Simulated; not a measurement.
# What PBE and CCSD(T) cost for Si3H6

Si3H6 has 9 atoms, and is taken here with a charge of −1 and with spin multiplicity 2. A run at the CCSD(T)/def2-TZVPD level (183 basis functions) took 6.3 min, on 4 threads of an Arm Neoverse V1, building on an earlier run. Every run below took under ten minutes.

Neighbour distances: Si–Si 2.33 to 2.64 Å, Si–H 1.50 to 1.54 Å. Single points, run with an electronic-structure code. Settings: def2-TZVPD (183 functions); unrestricted; no search from other starts; started from an earlier run. Each one ran with 4 threads of an Arm Neoverse V1.
- PBE-D4 (also forces): 3.6 s; energy −871.62768 hartree
- revPBE-D4: 3.3 s; energy −871.92315 hartree
- r²SCAN-D4: 7.5 s; energy −871.99281 hartree
- B3LYP-D4: 4.8 s; energy −872.15199 hartree
- PBE0-D4: 5.5 s; energy −871.71079 hartree
- CCSD(T) (15 frozen orbitals): 6.3 min; energy −870.69810 hartree, correlation energy −0.45871 hartree

No ratio to PBE-D4 is drawn for the higher levels, since the runs differ in settings. The highest filled level lies above zero in at least one run, where the extra charge is then held only by the finite basis.

The CCSD(T) run was launched with `dft run in.yaml --threads 4 --pin off --events-out ev --progress --plain --max-ram 3916MiB`.

Each time is the wall time of a single run on a host shared with other jobs, which makes it rough. The times of the program are those of a development build of December 2026. The results hold for the settings shown, and need not be converged.
